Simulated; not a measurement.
C6H13CuN2: results and run times by method

C6H13CuN2 has 22 atoms, and is taken here as neutral and with spin multiplicity 3, which need not be its ground state. A run at the PBE0-D4/def2-TZVP level (371 basis functions) needed 7.0 s, on one NVIDIA H100 GPU and 2 threads of an AMD EPYC 7R13 (Zen 3). Every run below took under ten seconds.

Neighbour distances include: Cu–N 2.00 to 2.01 Å, Cu–C 1.99 to 2.41 Å, C–N 1.34 to 1.44 Å, C–C 1.41 to 1.51 Å. Single points, computed with an electronic-structure code. Settings: def2-TZVP (371 functions); unrestricted; no search from other starts. Hardware for each run: one NVIDIA H100 GPU and 2 threads of an AMD EPYC 7R13 (Zen 3).

Method     Energy (hartree)  Wall time  Notes
PBE-D4     −1985.83870       3.4 s      started from an earlier run
r²SCAN-D4  −1986.30351       6.5 s      started from an earlier run
PBE0-D4    −1985.84887       7.0 s

No ratio to PBE-D4 is drawn for r²SCAN-D4 or PBE0-D4, because of different settings or a start from an earlier run.

The PBE0-D4 run was launched with:
    dft run in.yaml --threads 2 --pin off --events-out ev --progress --plain --max-ram 22528MiB --backend cuda --devices 0, --max-vram 18GiB

Each time is the wall time of a single run on a host shared with other jobs, which makes it rough. Other jobs may have used the GPU too. The program was a development build of December 2026, and later builds may differ in speed. Results belong to these settings; their convergence is not shown here.
